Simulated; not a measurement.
# Timings for CH4ISi: HF and r²SCAN

CH4ISi has 7 atoms, and is taken here with a charge of −1 and with spin multiplicity 1. A run at the r²SCAN-D4/def2-SVPD level (111 basis functions) needed 2.1 s, on 2 threads of an Arm Neoverse V1. Every run below took under ten seconds.

Neighbour distances: Si–I 2.89 Å, Si–C 1.76 Å, C–H 1.08 to 1.09 Å. No bond of normal length joins CH2ISi, H and H, which come within 0.79 Å. Single points, run with an electronic-structure code. Hardware for each run: 2 threads of an Arm Neoverse V1.
- r²SCAN-D4 (def2-SVPD, 111 functions; no search from other starts; core potential): 2.1 s; energy −627.66074 hartree
- HF (STO-3G, 45 functions): 0.41 s; energy −7175.81144 hartree

No cost ratio is given, since the runs differ in settings.

The r²SCAN-D4/def2-SVPD run was launched with `dft run input.yaml --threads 2 --pin off --max-ram 4350MiB --events-out events.jsonl --progress --plain --runs-dir runs`.

Each time is the wall time of a single run on a host shared with other jobs, which makes it rough. The times of the program are those of a development build of December 2026. Unless noted, its times include a search for a lower state from other starts. Results belong to these settings; their convergence is not shown here.
